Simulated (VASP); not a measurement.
How long does r²SCAN take for Si8C8H?

The system is a supercell of composition Si8C8H. A run at the r²SCAN-D3(BJ) level (17 atoms, 2×2×2 k mesh) needed 5.4 min in VASP, with 1 MPI rank on an AMD EPYC 9R45 (Zen 5). Every run below took under ten minutes.

Starting cell: 17 atoms, edges of 6.163 Å, angles of 60°, 9.74 Å³ per atom. Relaxation of the atoms, computed with VASP 6.6.1. Settings: plane waves to 520 eV with PAW (C, H, Si); a 2×2×2 k mesh; no spin polarisation. PBE took 1.8 min with 1 MPI rank on an AMD EPYC 7R13 (Zen 3). Result: no gap.

Another structure of this composition: 17 atoms, edges of 6.152, 5.328 and 5.048 Å, angles of 90°, 9.73 Å³ per atom. Single point with forces, stress and populations, run with VASP 6.6.1. Settings: plane waves to 520 eV with PAW (C, H, Si); a 2×2×2 k mesh; spin-polarised. r²SCAN-D3(BJ) took 5.4 min with 1 MPI rank on an AMD EPYC 9R45 (Zen 5). Result: no gap, pressure −0.1 GPa, largest force 0.010 eV/Å.

The time of r²SCAN-D3(BJ) includes a first step with PBE, which took 96 s.

Each step of the r²SCAN-D3(BJ) run was launched with:
    mpirun -np 1 vasp_std > vasp.out

Times are wall-clock times, each measured once on a shared host, where other jobs can slow it. The 2×2×2 mesh is coarse, and a denser one would cost more. Results belong to these settings; their convergence is not shown here.
